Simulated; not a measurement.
# Pb15GeSe16: results and run times by method

The system is a periodic cell of composition Pb15GeSe16. A run at the r²SCAN level (32 atoms, 4×4×4 k mesh) needed 16 s, on 8 threads of an AMD EPYC 9R45 (Zen 5). Every run below took under a minute.

Cell: 32 atoms, space group Im-3m, edges of 10.520 Å, angles of 109.5°, 28.01 Å³ per atom. Single points with forces, stress and bands on a path, run with an electronic-structure code. Settings: a 4×4×4 k mesh; no spin polarisation. Each run used 8 threads of an AMD EPYC 9R45 (Zen 5).
- PBEsol (plane waves to 420 eV with PAW): 25 s; gap 0.10 eV, pressure 0.0 GPa, largest force 0.002 eV/Å
- r²SCAN (plane waves to 500 eV with PAW; also fields on a grid): 16 s; gap 0.45 eV, pressure 2.1 GPa, largest force 0.022 eV/Å

No ratio is drawn from the two times, since the runs differ in settings.

The r²SCAN run was launched with `dft run input.yaml --threads 8 --pin off --max-ram 22528MiB --backend cpu --events-out ev --progress --plain --runs-dir out`.

Each time is the wall time of a single run on a shared host, where other jobs can slow it. The times of the program are those of a development build of December 2026. Gaps are read on the k mesh, which can miss the band edges. Results belong to these settings; their convergence is not shown here.
